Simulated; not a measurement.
# How long does CCSD(T) take for In2NH4O?

In2NH4O (SMILES [NH3]->[InH][O][In]) has 8 atoms, and is taken here as neutral and with spin multiplicity 2. A run at the CCSD(T)/def2-SVP level (100 basis functions) needed 47 s, on 2 threads of an Intel Xeon Platinum 8488C (Sapphire Rapids). Every run below took under a minute.

Neighbour distances: In–O 2.01 to 2.06 Å, In–N 2.42 Å, In–H 1.78 Å, N–H 1.02 to 1.03 Å. Single points, run with an electronic-structure code. Settings: unrestricted; core potential. Each run used 2 threads of an Intel Xeon Platinum 8488C (Sapphire Rapids).
- PBE0 (def2-TZVPD, 225 functions; also forces): 18 s; energy −512.60480 hartree, dipole 2.76 D
- MP2 (def2-TZVPP, 218 functions; 10 frozen orbitals): 24 s; energy −511.19071 hartree, correlation energy −1.02712 hartree
- CCSD(T) (def2-SVP, 100 functions; 10 frozen orbitals): 47 s; energy −510.56674 hartree, correlation energy −0.57905 hartree

No ratio to PBE0/def2-TZVPD is drawn for MP2/def2-TZVPP or CCSD(T)/def2-SVP, since the runs differ in settings.

The CCSD(T)/def2-SVP run was launched with `dft run input.yaml --threads 2 --pin off --max-ram 4350MiB --events-out events.jsonl --progress --plain --runs-dir runs`.

Each time is the wall time of a single run on a host shared with other jobs, which makes it rough. The times of the program are those of a development build of December 2026. Unless noted, its times include a search for a lower state from other starts. Results belong to these settings; their convergence is not shown here.
